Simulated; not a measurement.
# What HF and r²SCAN cost for InGaGeH3Cl

InGaGeH3Cl has 7 atoms, and is taken here as neutral and with spin multiplicity 1. A run at the r²SCAN-D4/def2-SVP level (123 basis functions) finished in 2.3 s, on 2 threads of an Intel Xeon Platinum 8488C (Sapphire Rapids). Every run below took under ten seconds.

Neighbour distances: In–Ge 3.16 Å, Ge–Cl 2.70 Å, Ga–Cl 2.23 Å. No bond of normal length joins InGaGeCl, H, H and H, which come within 1.99 Å. Single points, computed with an electronic-structure code. Each run used 2 threads of an Intel Xeon Platinum 8488C (Sapphire Rapids).

| Method | Basis | Energy (hartree) | HOMO–LUMO gap (eV) | Wall time | Notes |
| --- | --- | --- | --- | --- | --- |
| r²SCAN-D4 | def2-SVP (123 functions) | −4653.37784 | 2.80 | 2.3 s | no search from other starts; core potential |
| HF | STO-3G (75 functions) | −10091.60595 | – | 7.8 s |  |

No ratio is drawn from the two times, since the runs differ in settings.

The r²SCAN-D4/def2-SVP run was launched with `dft run input.yaml --threads 2 --pin off --max-ram 4350MiB --events-out events.jsonl --progress --plain --runs-dir runs`.

Each time is the wall time of a single run on a host shared with other jobs, which makes it rough. The times of the program are those of a development build of December 2026. Unless noted, its times include a search for a lower state from other starts. The results hold for the settings shown, and need not be converged.
